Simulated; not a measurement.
# Zr32PO62 at 2 levels of theory: results, times and hardware

The system is a supercell of composition Zr32PO62 with a charge of +1 per cell. A run at the HSE06 level (95 atoms, 1×1×1 shifted k mesh) took 33 s, on one NVIDIA GB200 GPU and 8 threads of an Arm Neoverse V2. Every run below took under a minute.

Cell: 95 atoms, edges of 10.256, 10.423 and 10.590 Å, angles of 90°, 99.6° and 90°, 11.75 Å³ per atom. Single point with forces, populations and analysis of states, run with an electronic-structure code. Settings: plane waves to 420 eV with PAW; a 1×1×1 shifted k mesh; no spin polarisation; symmetry off. HSE06 took 33 s on one NVIDIA GB200 GPU and 8 threads of an Arm Neoverse V2. Result: gap 2.82 eV, largest force 0.296 eV/Å.

Starting cell: 95 atoms, edges of 10.256, 10.423 and 10.590 Å, angles of 90°, 99.6° and 90°, 11.75 Å³ per atom. Its atoms' positions may differ from those above. Relaxation of the atoms, run with an electronic-structure code. Further output: populations. Settings: plane waves to 420 eV with PAW; a 1×1×1 shifted k mesh; no spin polarisation; symmetry off. PBEsol took 9.8 s on one NVIDIA GB200 GPU and 8 threads of an Arm Neoverse V2. Result: gap 1.84 eV.

The HSE06 run was launched with `dft run in.yaml --threads 8 --pin off --max-ram 118750MiB --runs-dir r --events-out ev --progress --plain --backend cuda --devices 0, --max-vram 170GiB`.

Times are wall-clock times, each measured once on a host shared with other jobs, which makes it rough. Other jobs may have used the GPU too. The program was a development build of December 2026, and later builds may differ in speed. Gaps lie between the cell's highest filled and lowest empty level on the k mesh. Results belong to these settings; their convergence is not shown here.
